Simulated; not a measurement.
# CB2 at 9 levels of theory: results, times and hardware

CB2 has 3 atoms, and is taken here as neutral and with spin multiplicity 1. A run at the CCSDT(Q)/cc-pVTZ level (90 basis functions) finished in 17 s, on one NVIDIA H100 GPU and 2 threads of an AMD EPYC 7R13 (Zen 3).

Neighbour distances: B–C 1.36 Å. Single points, run with an electronic-structure code. Settings: cc-pVTZ (90 functions); unrestricted.

| Method | Energy (hartree) | Correlation energy (hartree) | Wall time | Hardware | Notes |
| --- | --- | --- | --- | --- | --- |
| PBE | −87.44166 | – | 6.0 s | 1 thread, AMD EPYC 7R13 (Zen 3) |  |
| r²SCAN | −87.52392 | – | 18 s | 1 thread, AMD EPYC 7R13 (Zen 3) | also forces |
| HF | −87.04951 | – | 1.5 s | 1 thread, AMD EPYC 7R13 (Zen 3) |  |
| B3LYP | −87.57825 | – | 3.3 s | 1 thread, AMD EPYC 7R13 (Zen 3) |  |
| ωB97M-V | −87.52898 | – | 13 s | 1 thread, AMD EPYC 7R13 (Zen 3) | also forces |
| ωB97X-V | −87.52934 | – | 8.0 s | 1 thread, AMD EPYC 7R13 (Zen 3) |  |
| B2PLYP | −87.48753 | – | 4.4 s | 1 thread, AMD EPYC 7R13 (Zen 3) | 3 frozen orbitals |
| RPA@PBE | −87.49598 | −0.47932 | 7.0 s | 1 thread, AMD EPYC 7R13 (Zen 3) | 3 frozen orbitals |
| CCSDT(Q) | −87.34863 | −0.29912 | 17 s | 1 × NVIDIA H100 + 2 threads, AMD EPYC 7R13 (Zen 3) | 3 frozen orbitals |

No ratio to PBE is drawn for the higher levels, because of different hardware or settings or searches for a lower state. ⟨S²⟩ of the unrestricted determinant reaches 1.50, against 0.00 for a pure spin state. The T1 diagnostic reaches 0.074, so coupled cluster is less dependable here than usual.

The CCSDT(Q) run was launched with `dft run in.yaml --threads 2 --pin off --events-out ev --progress --plain --max-ram 16896MiB --backend cuda --devices 0, --max-vram 18GiB`.

Each time is the wall time of a single run on a host shared with other jobs, which makes it rough. Other jobs may have used the GPU too. The program was a development build of December 2026, and later builds may differ in speed. Unless noted, its times include a search for a lower state from other starts. Results belong to these settings; their convergence is not shown here.
